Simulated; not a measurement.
# The cost of calculations on CH5AlGeO

CH5AlGeO has 9 atoms, and is taken here as neutral and with spin multiplicity 1. A run at the CCSD(T)/def2-SVP level (103 basis functions) finished in 8.7 s, on 2 threads of an Arm Neoverse V1.

Neighbour distances include: Ge–O 1.80 Å, Ge–C 2.02 Å, Al–O 1.72 Å, Al–H 1.60 Å. Single points, computed with an electronic-structure code. Each run used 2 threads of an Arm Neoverse V1.

| Method | Basis | Energy (hartree) | Correlation energy (hartree) | HOMO–LUMO gap (eV) | Dipole (D) | Wall time | Notes |
| --- | --- | --- | --- | --- | --- | --- | --- |
| PBE0 | def2-TZVPD (219 functions) | −2435.36261 | – | 4.39 | 0.60 | 9.6 s | also forces |
| MP2 | def2-TZVPP (222 functions) | −2433.76710 | −0.72837 | – | – | 6.3 s | 16 frozen orbitals |
| CCSD(T) | def2-SVP (103 functions) | −2433.20496 | −0.65602 | – | – | 8.7 s | 16 frozen orbitals |

No ratio to PBE0/def2-TZVPD is drawn for MP2/def2-TZVPP or CCSD(T)/def2-SVP, since the runs differ in settings.

Another geometry was used too. Neighbour distances include: Ge–O 1.81 Å, Ge–C 2.04 Å, Al–O 1.66 Å, Al–H 1.53 to 1.54 Å. Single point, computed with an electronic-structure code. Settings: def2-SVP (103 functions); no search from other starts. r²SCAN-D4 took 2.1 s on 2 threads of an Arm Neoverse V1. Result: energy −2435.28604 hartree.

The CCSD(T)/def2-SVP run was launched with `dft run input.yaml --threads 2 --pin off --max-ram 4350MiB --events-out events.jsonl --progress --plain --runs-dir runs`.

Each time is the wall time of a single run on a host shared with other jobs, which makes it rough. The program was a development build of December 2026, and later builds may differ in speed. Unless noted, its times include a search for a lower state from other starts. The results hold for the settings shown, and need not be converged.
